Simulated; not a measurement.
# MgAg2 at 2 levels of theory: results, times and hardware

The system is a crystal of composition MgAg2. A run at the r²SCAN level (6 atoms, 8×8×8 k mesh) needed 56 s, on 2 threads of an Arm Neoverse V2. Every run below took under five minutes.

Starting cell: 6 atoms, space group Cmcm, edges of 5.096, 5.096 and 4.795 Å, angles of 90°, 90° and 58.3°, 17.65 Å³ per atom. Relaxation of cell and atoms, run with an electronic-structure code. Further output: fields on a grid. Settings: plane waves to 420 eV with PAW; a 10×10×8 k mesh; no spin polarisation. PBE took 4.3 min on 1 thread of an Arm Neoverse V2. Result: relaxed volume 18.22 Å³/atom, no gap.

Another cell: 6 atoms, space group Cmcm, edges of 4.795, 4.963 and 5.096 Å, angles of 119.1°, 90° and 90°, 17.65 Å³ per atom. Single point with forces, stress, Bader charges and fields on a grid, run with an electronic-structure code. Settings: plane waves to 500 eV with PAW; an 8×8×8 k mesh; no spin polarisation. r²SCAN took 56 s on 2 threads of an Arm Neoverse V2. Result: no gap, pressure 0.1 GPa, largest force 0.027 eV/Å.

The r²SCAN run was launched with `dft run input.yaml --threads 2 --pin off --max-ram 4096MiB --backend cpu --events-out ev --progress --plain --runs-dir out`.

Times are wall-clock times, each measured once on a host shared with other jobs, which makes it rough. The program was a development build of December 2026, and later builds may differ in speed. The results hold for the settings shown, and need not be converged.
